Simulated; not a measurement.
# How long does r²SCAN take for C3H3Na?

C3H3Na (SMILES [Na][C]1=CC1) has 7 atoms, and is taken here as neutral and with spin multiplicity 1. A run at the r²SCAN-D4/def2-SVP level (72 basis functions) took 1.1 s, on 1 thread of an Intel Xeon Platinum 8488C (Sapphire Rapids). Every run below took under ten seconds.

Neighbour distances: Na–C 2.20 Å, C–C 1.31 to 1.54 Å, C–H 1.07 to 1.09 Å. Single points, run with an electronic-structure code. Hardware for each run: 1 thread of an Intel Xeon Platinum 8488C (Sapphire Rapids).

| Method | Basis | Energy (hartree) | Wall time | Notes |
| --- | --- | --- | --- | --- |
| r²SCAN-D4 | def2-SVP (72 functions) | −278.04941 | 1.1 s | no search from other starts |
| HF | STO-3G (27 functions) | −273.66787 | 0.12 s |  |

No ratio is drawn from the two times, since the runs differ in settings.

The r²SCAN-D4/def2-SVP run was launched with `dft run input.yaml --threads 1 --pin off --max-ram 2610MiB --events-out events.jsonl --progress --plain --runs-dir runs`.

Each time is the wall time of a single run on a host shared with other jobs, which makes it rough. The program was a development build of December 2026, and later builds may differ in speed. Unless noted, its times include a search for a lower state from other starts. Results belong to these settings; their convergence is not shown here.
